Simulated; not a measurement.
# B2H3 at 6 levels of theory: results, times and hardware

B2H3 has 5 atoms, and is taken here as neutral and with spin multiplicity 2. A run at the CCSD(T)/def2-TZVPP level (104 basis functions) took 2.7 s, on 2 threads of an AMD EPYC 9R45 (Zen 5). Every run below took under ten seconds.

Neighbour distances: B–B 1.55 Å, B–H 1.20 to 1.43 Å. Single points, run with an electronic-structure code. Settings: def2-TZVPP (104 functions); unrestricted. Hardware for each run: 2 threads of an AMD EPYC 9R45 (Zen 5).

| Method | Energy (hartree) | Correlation energy (hartree) | Wall time | Notes |
| --- | --- | --- | --- | --- |
| PBE-D4 | −51.26901 | – | 0.50 s |  |
| r²SCAN-D4 | −51.32504 | – | 0.80 s |  |
| B3LYP-D4 | −51.37536 | – | 0.55 s |  |
| PBE0-D4 | −51.28311 | – | 0.50 s |  |
| ωB97M-V | −51.31702 | – | 1.3 s |  |
| CCSD(T) | −51.21128 | −0.22852 | 2.7 s | 2 frozen orbitals |

No ratio to PBE-D4 is drawn for the higher levels, because of different settings or searches for a lower state.

The CCSD(T) run was launched with `dft run in.yaml --threads 2 --pin off --events-out ev --progress --plain --max-ram 4352MiB`.

Times are wall-clock times, each measured once on a host shared with other jobs, which makes it rough. The times of the program are those of a development build of December 2026. Unless noted, its times include a search for a lower state from other starts. The results hold for the settings shown, and need not be converged.
